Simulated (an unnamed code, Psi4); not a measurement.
# How long does MP2 take for BiH2F?

BiH2F has 4 atoms, and is taken here as neutral and with spin multiplicity 3, which need not be its ground state. A run at the MP2/def2-TZVP level (93 basis functions) took 9.0 s in Psi4, on 1 thread of an Intel Xeon Platinum 8259CL (Cascade Lake).

Neighbour distances: Bi–F 2.05 Å, Bi–H 1.82 Å. Single points, run with the unnamed code. Settings: def2-TZVP (93 functions); unrestricted; no search from other starts; core potential. Each run used 2 threads of an Arm Neoverse V1.
- PBE-D4 (started from an earlier run): energy −315.50799 hartree
- r²SCAN-D4 (started from an earlier run): energy −315.62819 hartree
- PBE0-D4: energy −315.47033 hartree

No ratio to PBE-D4 is drawn for r²SCAN-D4 or PBE0-D4, because of different settings or a start from an earlier run.

Another geometry was used too. Neighbour distances: Bi–F 2.09 Å, Bi–H 1.77 Å. Single points, computed with Psi4 1.11. Settings: def2-TZVP (93 functions); unrestricted; core potential. Each one ran with 1 thread of an Intel Xeon Platinum 8259CL (Cascade Lake).
- HF: 5.4 s; energy −314.03659 hartree, dipole 3.80 D
- MP2 (5 frozen orbitals): 9.0 s; energy −314.71494 hartree, correlation energy −0.67835 hartree

No ratio is drawn from the two times, since the runs differ in settings.

The MP2 run was launched with `psi4 --qcschema bifh2.json -n 1 --memory 1600MB`.

Each time is the wall time of a single run on a shared host, where other jobs can slow it. The unnamed code was a development build of December 2026. The results hold for the settings shown, and need not be converged.
